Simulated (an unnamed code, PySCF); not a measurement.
The cost of calculations on C4H7FS

C4H7FS (SMILES FC1CCCS1) has 13 atoms, and is taken here as neutral and with spin multiplicity 1. A run at the CCSD(T)/def2-SVP level (123 basis functions) took 18 s in the unnamed code, on 2 threads of an Arm Neoverse V2.

Neighbour distances: C–S 1.83 to 1.85 Å, C–F 1.39 Å, C–C 1.52 to 1.53 Å, C–H 1.10 Å. Single points, computed with the unnamed code. Each run used 2 threads of an Arm Neoverse V2.

Method   Basis                       Energy (hartree)  Correlation energy (hartree)  Wall time  Notes
MP2      def2-TZVPP (295 functions)  −653.73025        −1.10229                      8.1 s      10 frozen orbitals
CCSD(T)  def2-SVP (123 functions)    −653.14904        −0.95814                      18 s       10 frozen orbitals

No ratio is drawn from the two times, since the runs differ in settings.

Another geometry was used too. Neighbour distances: C–S 1.82 to 1.83 Å, C–F 1.37 Å, C–C 1.52 to 1.53 Å, C–H 1.09 Å. NMR calculation with field gradients, run with PySCF 2.14.0 (with in-house routines). Settings: pcSseg-1 (144 functions); density fitting; continuum solvent, cyclohexane; X3LYP. Result: mean C shielding 125.7 ppm, mean H shielding 28.85 ppm, HOMO–LUMO gap 7.33 eV.

Another geometry was used too. Neighbour distances: C–S 1.82 to 1.83 Å, C–F 1.37 Å, C–C 1.52 Å, C–H 1.09 Å. Single point, run with the unnamed code. Settings: def2-SVP (123 functions); no search from other starts. r²SCAN-D4 took 2.4 s on 2 threads of an Arm Neoverse V2. Result: energy −654.19362 hartree.

The CCSD(T)/def2-SVP run was launched with:
    dft run input.yaml --threads 2 --pin off --max-ram 4350MiB --events-out events.jsonl --progress --plain --runs-dir runs

Each time is the wall time of a single run on a host shared with other jobs, which makes it rough. The unnamed code was a development build of December 2026, and later builds may differ in speed. Unless noted, its times include a search for a lower state from other starts. Results belong to these settings; their convergence is not shown here.
